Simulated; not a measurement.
# C3H9F2NSi: results and run times by method

C3H9F2NSi has 16 atoms, and is taken here as neutral and with spin multiplicity 1. A geometry optimisation at the B3LYP/6-31G level (85 basis functions) needed 70 s, on 1 thread of an Arm Neoverse V2. Every run below took under five minutes.

Neighbour distances at the start include: Si–F 1.59 Å, Si–N 1.82 Å, Si–C 1.87 Å, C–N 1.47 Å. Geometry optimisation, run with an electronic-structure code. Settings: 6-31G (85 functions). B3LYP took 70 s on 1 thread of an Arm Neoverse V2. Result: energy −663.68800 hartree, dipole 3.88 D.

Neighbour distances at the start include: Si–F 1.59 Å, Si–N 1.82 Å, Si–C 1.87 Å, C–N 1.47 Å. Geometry optimisation, run with an electronic-structure code. Settings: STO-3G (48 functions). r²SCAN-D4 took 3.6 min on 1 thread of an Arm Neoverse V2. Result: energy −655.19457 hartree, dipole 0.90 D.

The B3LYP/6-31G run was launched with `dft run input.yaml --threads 1 --pin off --max-ram 2048MiB --backend cpu --events-out ev --progress --plain --runs-dir out`.

Each time is the wall time of a single run on a shared host, where other jobs can slow it. The times of the program are those of a development build of December 2026. Unless noted, its times include a search for a lower state from other starts. The results hold for the settings shown, and need not be converged.
